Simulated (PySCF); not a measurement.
# Timings for LuH2S2: BLYP, B3LYP and more

LuH2S2 has 5 atoms, and is taken here with a charge of +1 and with spin multiplicity 1. A run at the B3LYP level (79 basis functions) needed 3.0 s in PySCF, on 2 threads of an Arm Neoverse V2, building on an earlier run. Every run below took under a minute.

Neighbour distances: Lu–S 2.43 Å, S–H 1.36 Å. Single points with forces, run with PySCF 2.14.0. Settings: Lu lcecp-1-SVP with ECP60, S def2-SVP, H def2-SVP (79 functions); density fitting; 14 f electrons in the core, outside the multiplicity; started from an earlier run. Hardware for each run: 2 threads of an Arm Neoverse V2.
- BLYP: 3.2 s; energy −837.11838 hartree, HOMO–LUMO gap 2.45 eV
- B3LYP: 3.0 s; energy −837.20391 hartree, HOMO–LUMO gap 3.85 eV

No cost ratio is given, because of a start from an earlier run.

Another geometry was used too. Neighbour distances: Lu–S 2.40 Å, S–H 1.36 Å. Single points with forces, computed with PySCF 2.14.0. Settings: Lu def2-SVP with ECP28, S def2-SVP, H def2-SVP (127 functions); density fitting; started from an earlier run. Each one ran with 2 threads of an Intel Xeon at 2.7 GHz.
- M06-L: 15 s; energy −2032.74016 hartree, HOMO–LUMO gap 3.71 eV
- HF: 5.7 s; energy −2028.24906 hartree, HOMO–LUMO gap 9.04 eV

No ratio is drawn from the two times, because of a start from an earlier run.

The B3LYP run was launched with `OMP_NUM_THREADS=2 python run.py`.

Each time is the wall time of a single run on a host shared with other jobs, which makes it rough. Results belong to these settings; their convergence is not shown here.
